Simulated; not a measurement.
# The cost of calculations on Cd48AsS47

The system is a supercell of composition Cd48AsS47 with a charge of +1 per cell. A run at the HSE06 level (96 atoms, 1×1×1 shifted k mesh) took 5.5 min, on one NVIDIA GB300 GPU and 8 threads of an Arm Neoverse V2. Every run below took under ten minutes.

Cell: 96 atoms, edges of 12.371, 14.284 and 13.421 Å, angles of 90°, 24.70 Å³ per atom. Single point with forces, populations and analysis of states, run with an electronic-structure code. Settings: plane waves to 420 eV with PAW; a 1×1×1 shifted k mesh; spin-polarised; symmetry off. HSE06 took 5.5 min on one NVIDIA GB300 GPU and 8 threads of an Arm Neoverse V2. Result: largest force 0.507 eV/Å.

At one k point in this cell, the results of HSE06 may be off. The forces show that the atoms are well away from equilibrium.

Starting cell: 96 atoms, edges of 12.371, 14.284 and 13.421 Å, angles of 90°, 24.70 Å³ per atom. Its atoms' positions may differ from those above. Relaxation of the atoms, computed with an electronic-structure code. Further output: populations. Settings: plane waves to 420 eV with PAW; a 1×1×1 shifted k mesh; spin-polarised; symmetry off. PBEsol took 23 s on one NVIDIA GB300 GPU and 8 threads of an Arm Neoverse V2. Result: gap 0.18 eV, net moment 2.00 μB.

The HSE06 run was launched with `dft run in.yaml --threads 8 --pin off --max-ram 118750MiB --runs-dir r --events-out ev --progress --plain --backend cuda --devices 0,`.

Times are wall-clock times, each measured once on a shared host, where other jobs can slow it. Other jobs may have used the GPU too. The times of the program are those of a development build of December 2026. With spin, its times can include a search for a lower state. Gaps lie between the cell's highest filled and lowest empty level on the k mesh. The results hold for the settings shown, and need not be converged.
